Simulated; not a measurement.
# What r²SCAN and HSE06 cost for AgSi17N24

The system is a supercell of composition AgSi17N24 with a charge of −1 per cell. A run at the HSE06 level (42 atoms, 1×1×1 shifted k mesh) finished in 46 s, on 7 threads of an Arm Neoverse V2. Every run below took under a minute.

Cell: 42 atoms, edges of 7.625, 7.625 and 8.731 Å, angles of 90°, 90° and 120°, 10.47 Å³ per atom. Single points with forces, populations and analysis of states, computed with an electronic-structure code. Settings: a 1×1×1 shifted k mesh; no spin polarisation; symmetry off. Hardware for each run: 7 threads of an Arm Neoverse V2.

| Method | Basis | Gap (eV) | Largest force (eV/Å) | Wall time |
| --- | --- | --- | --- | --- |
| r²SCAN | PAW, 500 eV | 0.80 | 0.412 | 11 s |
| HSE06 | PAW, 420 eV | 1.67 | 0.244 | 46 s |

No cost ratio is given, since the runs differ in settings.

The HSE06 run was launched with `dft run in.yaml --threads 7 --pin off --max-ram 13300MiB --runs-dir r --events-out ev --progress --plain`.

Each time is the wall time of a single run on a shared host, where other jobs can slow it. The times of the program are those of a development build of December 2026. Gaps lie between the cell's highest filled and lowest empty level on the k mesh. The 1×1×1 mesh is coarse, and a denser one would cost more. The results hold for the settings shown, and need not be converged.
